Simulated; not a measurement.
The cost of calculations on C5H4ClPS

C5H4ClPS (SMILES Sc1ccpcc1Cl) has 12 atoms, and is taken here as neutral and with spin multiplicity 1. A run at the CCSD(T)/def2-SVP level (144 basis functions) took 63 s, on 2 threads of an Arm Neoverse V1. Every run below took under five minutes.

Neighbour distances include: C–Cl 1.76 Å, C–S 1.77 Å, C–P 1.75 Å, C–C 1.39 to 1.42 Å. Single points, run with an electronic-structure code. Hardware for each run: 2 threads of an Arm Neoverse V1.

Method   Basis                       Energy (hartree)  Correlation energy (hartree)  Wall time  Notes
MP2      def2-TZVPP (337 functions)  −1390.81092       −1.30480                      32 s       20 frozen orbitals
CCSD(T)  def2-SVP (144 functions)    −1390.01930       −1.13766                      63 s       20 frozen orbitals

No cost ratio is given, since the runs differ in settings.

Another geometry was used too. Neighbour distances include: C–Cl 1.75 Å, C–S 1.76 Å, C–P 1.73 to 1.74 Å, C–C 1.37 to 1.40 Å. Single point, run with an electronic-structure code. Settings: def2-SVP (144 functions); no search from other starts. r²SCAN-D4 took 5.4 s on 2 threads of an Arm Neoverse V1. Result: energy −1391.96824 hartree, HOMO–LUMO gap 3.48 eV.

The CCSD(T)/def2-SVP run was launched with:
    dft run input.yaml --threads 2 --pin off --max-ram 5220MiB --events-out events.jsonl --progress --plain --runs-dir runs

Times are wall-clock times, each measured once on a shared host, where other jobs can slow it. The times of the program are those of a development build of December 2026. Unless noted, its times include a search for a lower state from other starts. Results belong to these settings; their convergence is not shown here.
